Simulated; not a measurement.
# C10H25NbO5: results and run times by method

C10H25NbO5 has 41 atoms, and is taken here with a charge of −1 and with spin multiplicity 2. A run at the B3LYP-D4/def2-TZVP level (655 basis functions) took 19 s, on one NVIDIA H100 GPU and 2 threads of an AMD EPYC 7R13 (Zen 3), building on an earlier run.

Neighbour distances: Nb–O 1.91 to 1.94 Å, C–O 1.40 to 1.41 Å, C–C 1.52 to 1.53 Å, C–H 1.11 to 1.12 Å. Single points, computed with an electronic-structure code. Settings: def2-TZVP (655 functions); unrestricted; no search from other starts; density fitting; core potential. Each one ran with one NVIDIA H100 GPU and 2 threads of an AMD EPYC 7R13 (Zen 3).
- PBE-D4 (started from an earlier run): 17 s; energy −828.84183 hartree
- B3LYP-D4 (started from an earlier run): 19 s; energy −829.83747 hartree
- PBE0-D4: 19 s; energy −828.85589 hartree

No ratio to PBE-D4 is drawn for B3LYP-D4 or PBE0-D4, because of different settings or a start from an earlier run. The highest filled level lies above zero in at least one run, where the extra charge is then held only by the finite basis. A busy host probably lengthened the run of PBE0-D4.

The B3LYP-D4 run was launched with `dft run in.yaml --threads 2 --pin off --events-out ev --progress --plain --max-ram 32768MiB --backend cuda --devices 0, --max-vram 18GiB`.

Times are wall-clock times, each measured once on a shared host, where other jobs can slow it. Other jobs may have used the GPU too. The times of the program are those of a development build of December 2026. Results belong to these settings; their convergence is not shown here.
